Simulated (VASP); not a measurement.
# Timings for Na2IrAgF6: LDA, r²SCAN and more

The system is a crystal of composition Na2IrAgF6. A relaxation of cell and atoms at the r²SCAN+U level (10 atoms, 5×5×5 k mesh) took 35 min in VASP, with 4 MPI ranks on an Intel Xeon Platinum 8375C (Ice Lake).

Starting cell: 10 atoms, space group Fm-3m, edges of 6.174 Å, angles of 60°, 16.64 Å³ per atom. Relaxations of cell and atoms, computed with VASP 6.6.1. Further output: populations. Settings: spin-polarised.
- LDA (plane waves to 600 eV with PAW (Ag, F, Ir, Na_pv); 5×5×5 mesh): 13 min with 1 MPI rank on an Intel Xeon; relaxed volume 14.90 Å³/atom, gap 0.76 eV
- PBEsol (plane waves to 600 eV with PAW (Ag, F, Ir, Na_pv); 4×4×4 mesh): 9.0 min with 1 MPI rank on an AMD EPYC (Zen 5); relaxed volume 15.71 Å³/atom, gap 0.95 eV
- r²SCAN+U (plane waves to 660 eV with PAW (Ag, F, Ir, Na_pv); 5×5×5 mesh; U = 4.5 eV on Ir): 35 min with 4 MPI ranks on an Intel Xeon Platinum 8375C (Ice Lake); relaxed volume 15.97 Å³/atom, gap 2.40 eV

No ratio to LDA is drawn for r²SCAN+U, since the runs differ in hardware and settings. The time of r²SCAN+U includes a first relaxation with PBE, which took 5.4 min.

Each step of the r²SCAN+U run was launched with `mpirun -np 4 vasp_std > vasp.out`.

Times are wall-clock times, each measured once on a host shared with other jobs, which makes it rough. Gaps are read on the k mesh, which can miss the band edges. Results belong to these settings; their convergence is not shown here.
